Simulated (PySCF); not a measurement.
# What CAM-B3LYP and PBE0 cost for C5H14O3Si2

C5H14O3Si2 (SMILES C[Si](C)(C)OCC(=O)O[SiH3]) has 24 atoms, and is taken here as neutral and with spin multiplicity 1. An NMR calculation at the PBE0/pcSseg-1 level (254 basis functions) finished in 69 s in PySCF, on 1 thread of an Arm Neoverse V2. Every run below took under five minutes.

Neighbour distances include: Si–O 1.69 to 1.72 Å, Si–C 1.86 to 1.88 Å, C–O 1.21 to 1.38 Å, C–C 1.52 Å. NMR calculations, run with PySCF 2.14.0 (with in-house routines). Settings: pcSseg-1 (254 functions); density fitting. Each run used 1 thread of an Arm Neoverse V2.
- CAM-B3LYP: 76 s; mean C shielding 133.1 ppm, mean H shielding 29.66 ppm, HOMO–LUMO gap 10.20 eV
- PBE0 (also field gradients and fields on a grid): 69 s; mean C shielding 136.0 ppm, mean H shielding 29.57 ppm, HOMO–LUMO gap 7.59 eV

No cost ratio is given, since the runs differ in settings.

Each time is the wall time of a single run on a host shared with other jobs, which makes it rough. Results belong to these settings; their convergence is not shown here.
